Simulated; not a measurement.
# C2BO at 2 levels of theory: results, times and hardware

C2BO (SMILES [C-]#CB=O) has 4 atoms, and is taken here with a charge of −1 and with spin multiplicity 3, which need not be its ground state. A run at the PBE0/def2-TZVPD level (151 basis functions) finished in 2.9 min, on 1 thread of an AMD EPYC (Zen 3). Every run below took under five minutes.

Neighbour distances: B–O 1.23 Å, C–C 1.26 Å, B–C 1.45 Å. Single point, computed with an electronic-structure code. Settings: def2-TZVPD (151 functions); unrestricted. PBE0 took 2.9 min on 1 thread of an AMD EPYC (Zen 3). Result: energy −176.00422 hartree.

Another geometry was used too. Neighbour distances: B–O 1.23 Å, C–C 1.25 Å, B–C 1.46 Å. Single point, computed with an electronic-structure code. Settings: def2-SVPD (83 functions); unrestricted; no search from other starts. r²SCAN-D4 took 89 s on 1 thread of an AMD EPYC (Zen 3). Result: energy −175.92910 hartree.

The PBE0/def2-TZVPD run was launched with `dft run input.yaml --threads 1 --pin off --max-ram 2610MiB --events-out events.jsonl --progress --plain --runs-dir runs`.

Each time is the wall time of a single run on a host shared with other jobs, which makes it rough. The times of the program are those of a development build of December 2026. Unless noted, its times include a search for a lower state from other starts. Results belong to these settings; their convergence is not shown here.
